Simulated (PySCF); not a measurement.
# C5H13GeNO at 2 levels of theory: results, times and hardware

C5H13GeNO (SMILES CC(=O)[N]([GeH3])C(C)C) has 21 atoms, and is taken here as neutral and with spin multiplicity 1. An NMR calculation at the PBE0/pcSseg-1 level (225 basis functions) took 43 s in PySCF, on 1 thread of an Intel Xeon Platinum 8488C (Sapphire Rapids). Every run below took under a minute.

Neighbour distances include: Ge–N 1.89 Å, C–O 1.23 Å, C–N 1.36 to 1.46 Å, C–C 1.51 to 1.53 Å. NMR calculation, run with PySCF 2.14.0 (with in-house routines). Settings: pcSseg-1 (225 functions); density fitting. PBE0 took 43 s on 1 thread of an Intel Xeon Platinum 8488C (Sapphire Rapids). Result: mean C shielding 124.6 ppm, mean H shielding 28.87 ppm, HOMO–LUMO gap 7.65 eV.

The geometry is the same as above. Single point, computed with PySCF 2.14.0 (with in-house routines). Settings: ma-def2-SVP (227 functions); density fitting. ωB97X-D3(BJ) took 26 s on 1 thread of an Intel Xeon Platinum 8488C (Sapphire Rapids). Result: energy −2404.97835 hartree, HOMO–LUMO gap 10.82 eV, dipole 3.72 D.

Each time is the wall time of a single run on a host shared with other jobs, which makes it rough. Results belong to these settings; their convergence is not shown here.
